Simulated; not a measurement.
What PBEsol and HSE06 cost for Ta12BN20

The system is a supercell of composition Ta12BN20 with a charge of +2 per cell. A run at the HSE06 level (33 atoms, 1×1×1 shifted k mesh) finished in 96 s, on 8 threads of an Arm Neoverse V2, building on an earlier run. Every run below took under five minutes.

Cell: 33 atoms, edges of 5.462, 10.924 and 10.235 Å, angles of 90°, 90° and 138.4°, 12.28 Å³ per atom. Single points with forces, run with an electronic-structure code. Settings: a 1×1×1 shifted k mesh; spin-polarised; total moment held. Each one ran with 8 threads of an Arm Neoverse V2.

Method  Basis                         Gap (eV)  Largest force (eV/Å)  Net moment (μB)  Wall time  Notes
PBEsol  PAW (an earlier set), 550 eV  0.11      0.017                 1.00             7.5 s
r²SCAN  PAW (an earlier set), 500 eV  0.19      0.285                 1.00             15 s
HSE06   PAW (an earlier set), 420 eV  0.63      0.350                 1.00             96 s       started from an earlier run; also populations, field gradients and analysis of states

No ratio to PBEsol is drawn for r²SCAN or HSE06, since the runs differ in settings. At one k point in this cell, the results of HSE06 may be off.

The HSE06 run was launched with:
    dft run input.yaml --threads 8 --pin off --max-ram 19783MiB --backend cpu --events-out ev --progress --plain --runs-dir out

Each time is the wall time of a single run on a host shared with other jobs, which makes it rough. The times of the program are those of a development build of December 2026. With spin, its times can include a search for a lower state. Gaps lie between the cell's highest filled and lowest empty level on the k mesh. The 1×1×1 mesh is coarse, and a denser one would cost more. The results hold for the settings shown, and need not be converged.
